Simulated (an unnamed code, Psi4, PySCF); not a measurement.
# BNH2Cl2: results and run times by method

BNH2Cl2 (SMILES NB(Cl)Cl) has 6 atoms, and is taken here as neutral and with spin multiplicity 1. A run at the CCSD(T)/def2-TZVPP level (174 basis functions) needed 8.0 s in the unnamed code, on 4 threads of an Arm Neoverse V1.

Neighbour distances: B–Cl 1.76 Å, B–N 1.38 Å, N–H 1.01 Å. The geometry need not be a minimum. Single points, computed with the unnamed code.

| Method | Basis | Energy (hartree) | Correlation energy (hartree) | HOMO–LUMO gap (eV) | Wall time | Hardware | Notes |
| --- | --- | --- | --- | --- | --- | --- | --- |
| LDA | def2-TZVPP (174 functions) | −997.70250 | – | – | 0.70 s | 4 threads, Arm Neoverse V1 |  |
| PBE-D4 | def2-TZVPP (174 functions) | −1000.92668 | – | – | 1.1 s | 4 threads, Arm Neoverse V1 |  |
| B97M-V | def2-TZVPP (174 functions) | −1001.17001 | – | – | 4.1 s | 4 threads, Arm Neoverse V1 |  |
| r²SCAN-D4 | def2-TZVPP (174 functions) | −1001.29960 | – | – | 2.3 s | 4 threads, Arm Neoverse V1 |  |
| B3LYP-D4 | def2-TZVPP (174 functions) | −1001.44667 | – | – | 1.5 s | 4 threads, Arm Neoverse V1 |  |
| PBE0-D4 | def2-TZVPP (174 functions) | −1001.00919 | – | 8.75 | 1.5 s | 4 threads, Arm Neoverse V1 |  |
| ωB97M-V | def2-TZVPP (174 functions) | −1001.33095 | – | – | 4.4 s | 4 threads, Arm Neoverse V1 |  |
| PBE-QIDH | def2-TZVPP (174 functions) | −1000.82820 | – | – | 2.4 s | 4 threads, Arm Neoverse V1 | 12 frozen orbitals |
| MP2 | def2-QZVPP (314 functions) | −1000.27438 | −0.74801 | – | 6.5 s | 4 threads, Arm Neoverse V1 | 12 frozen orbitals |
| RPA@PBE | def2-TZVPP (174 functions) | −1000.56700 | −1.11166 | – | 2.1 s | 4 threads, Arm Neoverse V1 | 12 frozen orbitals |
| CCSD(T) | def2-TZVPP (174 functions) | −1000.25458 | −0.75719 | – | 8.0 s | 4 threads, Arm Neoverse V1 | 12 frozen orbitals |
| CCSD(T) | def2-TZVPP (174 functions) | −1000.25458 | −0.75719 | – | 15 s | 1 × NVIDIA H100 + 2 threads, AMD EPYC 7R13 (Zen 3) | 12 frozen orbitals |

With matching settings and hardware, PBE-QIDH/def2-TZVPP took about 2.3 times as long as PBE-D4/def2-TZVPP, RPA@PBE/def2-TZVPP about 2.0 times and CCSD(T)/def2-TZVPP (CPU) about 7.6 times. No ratio to PBE-D4/def2-TZVPP is drawn for MP2/def2-QZVPP or CCSD(T)/def2-TZVPP (GPU), since the runs differ in hardware or settings. A busy host probably lengthened the run of CCSD(T)/def2-TZVPP (GPU).

Neighbour distances: B–Cl 1.76 Å, B–N 1.38 Å, N–H 1.01 Å. Single points, run with Psi4 1.11. Settings: def2-SVPD (110 functions).

| Method | Energy (hartree) | Correlation energy (hartree) | HOMO–LUMO gap (eV) | Dipole (D) | Notes |
| --- | --- | --- | --- | --- | --- |
| r²SCAN | −1000.91247 | – | 6.99 | 2.85 | also forces |
| HF | −999.11021 | – | 13.62 | 2.85 | also forces |
| PBE0 | −1000.61945 | – | 8.67 | 2.86 |  |
| DSD-PBEP86 | −1000.17803 | – | – | – | 12 frozen orbitals; density fitting for correlation |
| MP2 | −999.66498 | −0.55477 | – | – | 12 frozen orbitals |
| MP3 | −999.69760 | −0.58740 | – | – | 12 frozen orbitals |

No ratio to r²SCAN is drawn for the higher levels, since the runs differ in hardware or settings.

Neighbour distances: B–Cl 1.76 Å, B–N 1.38 Å, N–H 1.01 Å. Single points, run with PySCF 2.14.0. Settings: def2-TZVPP (174 functions); density fitting. Hardware for each run: 4 threads of an Arm Neoverse V2.

| Method | Energy (hartree) | Correlation energy (hartree) | HOMO–LUMO gap (eV) | Dipole (D) | Notes |
| --- | --- | --- | --- | --- | --- |
| PBE-D4 | −1000.92674 | – | 6.34 | 2.77 |  |
| r²SCAN-D4 | −1001.29978 | – | 7.00 | 2.81 |  |
| PBE0-D4 | −1001.00921 | – | 8.75 | 2.80 |  |
| B2PLYP | −1001.07855 | – | – | – | 12 frozen orbitals |
| MP2 | −1000.18425 | −0.68695 | – | – | 12 frozen orbitals |
| CCSD(T) | −1000.25550 | −0.75821 | – | – | 12 frozen orbitals |

MP2 gives 91 % of the correlation energy of CCSD(T).

Neighbour distances at the start: B–Cl 1.86 Å, B–N 1.55 Å, N–H 1.06 Å. Geometry optimisations, computed with the unnamed code. Settings: def2-SVP (74 functions).

| Method | Energy (hartree) | Dipole (D) | Wall time | Hardware |
| --- | --- | --- | --- | --- |
| PBE | −1000.51132 | 2.93 | 16 s | 1 thread, Arm Neoverse V1 |
| r²SCAN | −1000.89410 | 3.01 | 20 s | 1 thread, Intel Xeon Platinum 8375C (Ice Lake) |
| PBE0 | −1000.59944 | 2.98 | 20 s | 1 thread, Arm Neoverse V1 |

No ratio to PBE is drawn for r²SCAN or PBE0, because of different hardware or possibly different numbers of steps.

The CCSD(T)/def2-TZVPP (unnamed code, CPU) run was launched with `dft run in.yaml --threads 4 --pin off --events-out ev --progress --plain --max-ram 9574MiB`.

Each time is the wall time of a single run on a shared host, where other jobs can slow it. Other jobs may have used the GPU too. The unnamed code was a development build of December 2026, and later builds may differ in speed. Unless noted, its times include a search for a lower state from other starts. Results belong to these settings; their convergence is not shown here.
